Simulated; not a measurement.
C5H8BF3N2: results and run times by method

C5H8BF3N2 has 19 atoms, and is taken here as neutral and with spin multiplicity 1. A run at the MP2/def2-SVP level (194 basis functions) needed 3.4 s, on 4 threads of an Arm Neoverse V2, building on an earlier run. Every run below took under a minute.

Neighbour distances include: B–F 1.40 to 1.41 Å, C–N 1.36 to 1.46 Å, C–C 1.37 Å, B–C 1.67 Å. Single points, computed with an electronic-structure code. Settings: no search from other starts. Hardware for each run: 4 threads of an Arm Neoverse V2.

Method     Basis                      Energy (hartree)  Correlation energy (hartree)  HOMO–LUMO gap (eV)  Dipole (D)  Wall time  Notes
PBE-D4     def2-TZVP (389 functions)  −628.98721        –                             5.19                –           6.5 s      started from an earlier run
r²SCAN-D4  def2-TZVP (389 functions)  −629.36950        –                             5.56                –           12 s       started from an earlier run
HF         STO-3G (63 functions)      −617.79419        –                             15.27               –           0.35 s
HSE06-D4   def2-TZVP (389 functions)  −628.98124        –                             6.50                –           12 s       started from an earlier run
PBE0-D4    def2-TZVP (389 functions)  −629.01251        –                             7.28                8.35        18 s       started from an earlier run; also forces
B2PLYP     def2-TZVP (389 functions)  −629.23108        –                             –                   –           23 s       11 frozen orbitals; started from an earlier run
MP2        def2-SVP (194 functions)   −627.24968        −1.64444                      –                   –           3.4 s      11 frozen orbitals; started from an earlier run

No ratio to PBE-D4/def2-TZVP is drawn for the higher levels, because of different settings or a start from an earlier run.

The MP2/def2-SVP run was launched with:
    dft run in.yaml --threads 4 --pin off --events-out ev --progress --plain --max-ram 6963MiB

Each time is the wall time of a single run on a host shared with other jobs, which makes it rough. The times of the program are those of a development build of December 2026. The results hold for the settings shown, and need not be converged.
